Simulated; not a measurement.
H2S: results and run times by method

The system is a crystal of composition H2S. A relaxation of cell and atoms at the r²SCAN level (3 atoms, 5×5×5 k mesh) took 13 s, on 1 thread of an Intel Xeon Platinum 8488C (Sapphire Rapids). Every run below took under a minute.

Starting cell: 3 atoms, space group Fm-3m, edges of 4.103 Å, angles of 60°, 16.28 Å³ per atom. Relaxation of cell and atoms, computed with an electronic-structure code. Further output: fields on a grid. Settings: plane waves to 500 eV with PAW; a 5×5×5 k mesh; no spin polarisation. r²SCAN took 13 s on 1 thread of an Intel Xeon Platinum 8488C (Sapphire Rapids). Result: relaxed volume 8.11 Å³/atom, no gap.

A busy host probably lengthened the run of r²SCAN.

Another cell: 3 atoms, space group Fm-3m, edges of 4.039 Å, angles of 60°, 15.53 Å³ per atom. Single point with forces, stress, populations and fields on a grid, computed with an electronic-structure code. Settings: plane waves to 420 eV with PAW; a 12×12×12 k mesh; no spin polarisation. PBE-D3(BJ) took 2.7 s on 1 thread of an Arm Neoverse V1. Result: no gap, pressure −16.8 GPa.

The r²SCAN run was launched with:
    dft run input.yaml --threads 1 --pin off --max-ram 2560MiB --backend cpu --events-out ev --progress --plain --runs-dir out

Times are wall-clock times, each measured once on a shared host, where other jobs can slow it. The times of the program are those of a development build of December 2026. The results hold for the settings shown, and need not be converged.
